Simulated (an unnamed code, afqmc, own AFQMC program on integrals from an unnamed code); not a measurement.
# Si2NH4Cl at 8 levels of theory: results, times and hardware

Si2NH4Cl has 8 atoms, and is taken here as neutral and with spin multiplicity 3, which need not be its ground state. A run at the AFQMC/HF/def2-TZVP level (166 basis functions) finished in afqmc, on one NVIDIA H100 GPU and 2 threads of an AMD EPYC 7R13 (Zen 3), building on an earlier run.

Neighbour distances: Si–Cl 2.08 Å, Si–N 1.74 to 1.75 Å, Si–H 1.48 to 1.51 Å, N–H 1.02 Å. Single points, computed with the unnamed code. Settings: unrestricted.

| Method | Basis | Energy (hartree) | Correlation energy (hartree) | Wall time | Hardware | Notes |
| --- | --- | --- | --- | --- | --- | --- |
| PBE | def2-TZVP (166 functions) | −1095.83947 | – | 6.0 s | 1 thread, AMD EPYC 7R13 (Zen 3) |  |
| r²SCAN | def2-TZVP (166 functions) | −1096.28867 | – | 13 s | 1 thread, AMD EPYC 7R13 (Zen 3) |  |
| B3LYP | def2-TZVP (166 functions) | −1096.45337 | – | 8.0 s | 1 thread, AMD EPYC 7R13 (Zen 3) |  |
| PBE0 | def2-TZVP (166 functions) | −1095.93776 | – | 8.5 s | 1 thread, AMD EPYC 7R13 (Zen 3) |  |
| ωB97M-V | def2-TZVP (166 functions) | −1096.30267 | – | 26 s | 1 thread, AMD EPYC 7R13 (Zen 3) |  |
| B2PLYP | def2-TZVP (166 functions) | −1095.97603 | – | 12 s | 1 thread, AMD EPYC 7R13 (Zen 3) | 16 frozen orbitals |
| CCSD(T) | def2-TZVPP (213 functions) | −1094.90807 | −0.67538 | 11 s | 1 × NVIDIA H100 + 1 thread, AMD EPYC 7R13 (Zen 3) | 16 frozen orbitals |
| CCSD(T) | def2-QZVPP (387 functions) | −1094.99029 | −0.72393 | 87 s | 1 × NVIDIA H100 + 1 thread, AMD EPYC 7R13 (Zen 3) | 16 frozen orbitals |

No ratio to PBE/def2-TZVP is drawn for the higher levels, because of different hardware or settings or searches for a lower state.

The geometry is the same as above. Single point, run with afqmc (an in-house AFQMC program). Settings: def2-TZVP (166 functions); unrestricted; 24 correlated electrons; integrals made beforehand. AFQMC/HF (phaseless, with the HF trial state; statistical error 1.47 millihartree) on one NVIDIA H100 GPU and 2 threads of an AMD EPYC 7R13 (Zen 3). Result: energy −1094.89544 hartree.

The AFQMC/HF/def2-TZVP run was launched with `afqmc ham --method phaseless --trial hf --walkers 300 --populations 10 --least-time 40 --time-step 0.005 --steps-per-block 20 --equilibration-blocks 112 --max-blocks 4000 --target-error 0.0014999999999999998 --factor-cut 1e-05 --start spin_pure --seed 8935 --taylor-order 6`.

Each time is the wall time of a single run on a host shared with other jobs, which makes it rough. Other jobs may have used the GPU too. The unnamed code was a development build of December 2026, and later builds may differ in speed. Unless noted, its times include a search for a lower state from other starts. Results belong to these settings; their convergence is not shown here.
